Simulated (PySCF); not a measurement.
# What BP86 and ωB97X cost for Hg6

Hg6 has 6 atoms, and is taken here as neutral and with spin multiplicity 1. A run at the ωB97X level (192 basis functions) needed 26 s in PySCF, on 4 threads of an Arm Neoverse V1, building on an earlier run. Every run below took under a minute.

No bond of normal length joins its 6 pieces, which come within 4.56 Å. Single points with forces, computed with PySCF 2.14.0. Settings: Hg def2-SVP with ECP60 (192 functions); density fitting; started from an earlier run. Hardware for each run: 4 threads of an Arm Neoverse V1.
- BP86: 9.8 s; energy −921.96185 hartree, HOMO–LUMO gap 5.12 eV
- M06-L: 16 s; energy −921.65852 hartree, HOMO–LUMO gap 5.48 eV
- TPSS: 13 s; energy −920.84253 hartree, HOMO–LUMO gap 5.19 eV
- ωB97X: 26 s; energy −921.24243 hartree, HOMO–LUMO gap 9.60 eV

No ratio to BP86 is drawn for M06-L, TPSS or ωB97X, because of a start from an earlier run.

The ωB97X run was launched with `OMP_NUM_THREADS=4 python run.py`.

Each time is the wall time of a single run on a shared host, where other jobs can slow it. The results hold for the settings shown, and need not be converged.
